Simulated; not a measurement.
CS2Si at 3 levels of theory: results, times and hardware

CS2Si (SMILES S=C1[Si]=[S]1) has 4 atoms, and is taken here as neutral and with spin multiplicity 3, which need not be its ground state. A run at the PBE0/def2-TZVPD level (172 basis functions) finished in 18 s, on 1 thread of an Arm Neoverse V2. Every run below took under a minute.

Neighbour distances: Si–S 2.50 Å, C–S 1.63 to 1.70 Å, Si–C 1.89 Å. Single points, run with an electronic-structure code. Settings: unrestricted. Hardware for each run: 1 thread of an Arm Neoverse V2.

Method     Basis                    Energy (hartree)  Wall time  Notes
r²SCAN-D4  def2-SVP (68 functions)  −1123.43604       4.2 s      no search from other starts
HF         STO-3G (32 functions)    −1109.24099       1.8 s

No cost ratio is given, since the runs differ in settings. ⟨S²⟩ of the unrestricted determinant reaches 2.25, against 2.00 for a pure spin state.

Another geometry was used too. Neighbour distances: Si–S 2.18 Å, C–S 1.62 to 1.83 Å, Si–C 1.88 Å. Single point, computed with an electronic-structure code. Settings: def2-TZVPD (172 functions); unrestricted. PBE0 took 18 s on 1 thread of an Arm Neoverse V2. Result: energy −1123.50912 hartree.

The PBE0/def2-TZVPD run was launched with:
    dft run input.yaml --threads 1 --pin off --max-ram 2610MiB --events-out events.jsonl --progress --plain --runs-dir runs

Each time is the wall time of a single run on a host shared with other jobs, which makes it rough. The program was a development build of December 2026, and later builds may differ in speed. Unless noted, its times include a search for a lower state from other starts. Results belong to these settings; their convergence is not shown here.
